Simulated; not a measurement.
# What PBE and HSE06 cost for Sn8CO16

The system is a supercell of composition Sn8CO16 with a charge of −1 per cell. A run at the HSE06 level (25 atoms, 1×1×1 shifted k mesh) finished in 53 s, on 8 threads of an Arm Neoverse V1, building on an earlier run. Every run below took under a minute.

Cell: 25 atoms, edges of 6.827, 6.827 and 6.476 Å, angles of 90°, 12.07 Å³ per atom. Single points with forces, run with an electronic-structure code. Settings: a 1×1×1 shifted k mesh; spin-polarised; total moment held. Each one ran with 8 threads of an Arm Neoverse V1.

| Method | Basis | Gap (eV) | Largest force (eV/Å) | Net moment (μB) | Wall time | Notes |
| --- | --- | --- | --- | --- | --- | --- |
| PBE | PAW (an earlier set), 550 eV | 0.68 | 0.021 | 1.00 | 6.8 s |  |
| r²SCAN | PAW (an earlier set), 500 eV | 0.97 | 0.258 | 1.00 | 8.7 s |  |
| HSE06 | PAW (an earlier set), 420 eV | 1.96 | 0.419 | 1.00 | 53 s | started from an earlier run; also populations, field gradients and analysis of states |

No ratio to PBE is drawn for r²SCAN or HSE06, since the runs differ in settings.

The HSE06 run was launched with `dft run input.yaml --threads 8 --pin off --max-ram 18841MiB --backend cpu --events-out ev --progress --plain --runs-dir out`.

Each time is the wall time of a single run on a host shared with other jobs, which makes it rough. The times of the program are those of a development build of December 2026. With spin, its times can include a search for a lower state. Gaps lie between the cell's highest filled and lowest empty level on the k mesh. The 1×1×1 mesh is coarse, and a denser one would cost more. Results belong to these settings; their convergence is not shown here.
